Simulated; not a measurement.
# Zr32CO63 at 3 levels of theory: results, times and hardware

The system is a supercell of composition Zr32CO63 with a charge of −2 per cell. A run at the HSE06 level (96 atoms, 1×1×1 k mesh) took 4.0 min, on 8 threads of an Arm Neoverse V1, building on an earlier run.

Cell: 96 atoms, edges of 10.379, 10.483 and 10.758 Å, angles of 90°, 99.7° and 90°, 12.02 Å³ per atom. Single points with forces, run with an electronic-structure code. Settings: a 1×1×1 k mesh; no spin polarisation. Hardware for each run: 8 threads of an Arm Neoverse V1.

| Method | Basis | Gap (eV) | Largest force (eV/Å) | Wall time | Notes |
| --- | --- | --- | --- | --- | --- |
| PBE | PAW (an earlier set), 420 eV | 1.97 | 0.021 | 9.3 s | started from an earlier run |
| r²SCAN | PAW (an earlier set), 500 eV | 2.23 | 0.090 | 25 s |  |
| HSE06 | PAW (an earlier set), 420 eV | 2.90 | 0.275 | 4.0 min | started from an earlier run; also populations and analysis of states |

No ratio to PBE is drawn for r²SCAN or HSE06, since the runs differ in settings. From PBE to HSE06 the gap goes from 1.97 to 2.90 eV.

The HSE06 run was launched with `dft run input.yaml --threads 8 --pin off --max-ram 19783MiB --backend cpu --events-out ev --progress --plain --runs-dir out`.

Each time is the wall time of a single run on a host shared with other jobs, which makes it rough. The program was a development build of December 2026, and later builds may differ in speed. Gaps lie between the cell's highest filled and lowest empty level on the k mesh. Results belong to these settings; their convergence is not shown here.
